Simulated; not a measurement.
# SbAsP2: results and run times by method

SbAsP2 has 4 atoms, and is taken here with a charge of +1 and with spin multiplicity 2. A run at the PBE0-D4/def2-TZVP level (172 basis functions) took 16 s, on 4 threads of an Arm Neoverse V1, building on an earlier run. Every run below took under a minute.

Neighbour distances: Sb–As 2.63 Å, Sb–P 2.54 Å, As–P 2.34 Å, P–P 2.23 Å. Single points, computed with an electronic-structure code. Settings: def2-TZVP (172 functions); unrestricted; no search from other starts; core potential; started from an earlier run. Hardware for each run: 4 threads of an Arm Neoverse V1.
- PBE-D4: 9.0 s; energy −3158.00709 hartree
- r²SCAN-D4: 27 s; energy −3158.66955 hartree
- PBE0-D4: 16 s; energy −3158.12079 hartree

No ratio to PBE-D4 is drawn for r²SCAN-D4 or PBE0-D4, because of a start from an earlier run.

The PBE0-D4 run was launched with `dft run in.yaml --threads 4 --pin off --events-out ev --progress --plain --max-ram 3916MiB`.

Times are wall-clock times, each measured once on a host shared with other jobs, which makes it rough. The program was a development build of December 2026, and later builds may differ in speed. The results hold for the settings shown, and need not be converged.
